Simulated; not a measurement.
C4H12NO2Sb at 8 levels of theory: results, times and hardware

C4H12NO2Sb has 20 atoms, and is taken here as neutral and with spin multiplicity 1. A run at the CCSD(T)/def2-TZVPP level needed 31 s, on one NVIDIA H100 GPU and 4 threads of an AMD EPYC 7R13 (Zen 3). Every run below took under a minute.

Neighbour distances include: Sb–O 1.99 to 2.00 Å, Sb–N 2.02 Å, C–O 1.41 Å, C–C 1.51 Å. Single points, computed with an electronic-structure code. Settings: def2-TZVPP; core potential. Each one ran with one NVIDIA H100 GPU and 4 threads of an AMD EPYC 7R13 (Zen 3).

Method     Energy (hartree)  Dipole (D)  Wall time  Notes
PBE-D4     −604.85625        1.40        2.1 s      also forces
r²SCAN-D4  −605.18631        1.40        2.2 s      also forces
B3LYP-D4   −605.40947        1.51        2.6 s      also forces
PBE0-D4    −604.88651        1.48        2.3 s      also forces
ωB97M-V    −605.09350        1.55        3.4 s      also forces
B2PLYP     −604.78940        –           2.7 s
MP2        −603.81346        –           1.9 s
CCSD(T)    −603.92331        –           31 s

No ratio to PBE-D4 is drawn for the higher levels, because of different settings or a GPU on a shared host.

Times are wall-clock times, each measured once on a shared host, where other jobs can slow it. Other jobs may have used the GPU too. The program was a development build of December 2026, and later builds may differ in speed. Unless noted, its times include a search for a lower state from other starts. Results belong to these settings; their convergence is not shown here.
